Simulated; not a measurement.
InGa35N35: results and run times by method

The system is a supercell of composition InGa35N35. A run at the HSE06 level (71 atoms, 1×1×1 shifted k mesh) needed 37 s, on one NVIDIA H100 GPU and 4 threads of an AMD EPYC 7R13 (Zen 3). Every run below took under a minute.

Cell: 71 atoms, edges of 9.656, 9.656 and 10.487 Å, angles of 90°, 90° and 120°, 11.93 Å³ per atom. Single points with forces, run with an electronic-structure code. Settings: a 1×1×1 shifted k mesh; spin-polarised; total moment held. Hardware for each run: one NVIDIA H100 GPU and 4 threads of an AMD EPYC 7R13 (Zen 3).

Method  Basis                         Gap (eV)  Largest force (eV/Å)  Net moment (μB)  Wall time
r²SCAN  PAW (an earlier set), 500 eV  0.80      0.188                 1.00             5.2 s
HSE06   PAW (an earlier set), 420 eV  1.19      0.358                 1.00             37 s

No cost ratio is given, since the runs differ in settings. At one k point in this cell, the results of HSE06 may be off.

Times are wall-clock times, each measured once on a host shared with other jobs, which makes it rough. Other jobs may have used the GPU too. The times of the program are those of a development build of December 2026. With spin, its times can include a search for a lower state. Gaps lie between the cell's highest filled and lowest empty level on the k mesh. The 1×1×1 mesh is coarse, and a denser one would cost more. Results belong to these settings; their convergence is not shown here.
